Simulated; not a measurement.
# How long does HSE06 take for Mg8In16S31?

The system is a supercell of composition Mg8In16S31 with a charge of +1 per cell. A run at the HSE06 level (55 atoms, 1×1×1 shifted k mesh) finished in 55 s, on one NVIDIA H100 GPU and 4 threads of an AMD EPYC 7R13 (Zen 3).

Cell: 55 atoms, edges of 10.759 Å, angles of 90°, 22.64 Å³ per atom. Single points with forces, populations and analysis of states, computed with an electronic-structure code. Settings: a 1×1×1 shifted k mesh; spin-polarised; symmetry off. Each run used one NVIDIA H100 GPU and 4 threads of an AMD EPYC 7R13 (Zen 3).

| Method | Basis | Gap (eV) | Largest force (eV/Å) | Net moment (μB) | Wall time | Notes |
| --- | --- | --- | --- | --- | --- | --- |
| r²SCAN | PAW, 500 eV | 0.50 | 0.245 | 1.00 | 18 s | also fields on a grid |
| HSE06 | PAW, 420 eV | – | 0.198 | – | 55 s |  |

No ratio is drawn from the two times, since the runs differ in settings. At one k point in this cell, the results of HSE06 may be off.

The HSE06 run was launched with `dft run in.yaml --threads 4 --pin off --max-ram 42750MiB --runs-dir r --events-out ev --progress --plain --backend cuda --devices 0, --max-vram 37GiB`.

Each time is the wall time of a single run on a host shared with other jobs, which makes it rough. Other jobs may have used the GPU too. The program was a development build of December 2026, and later builds may differ in speed. With spin, its times can include a search for a lower state. Gaps lie between the cell's highest filled and lowest empty level on the k mesh. Results belong to these settings; their convergence is not shown here.
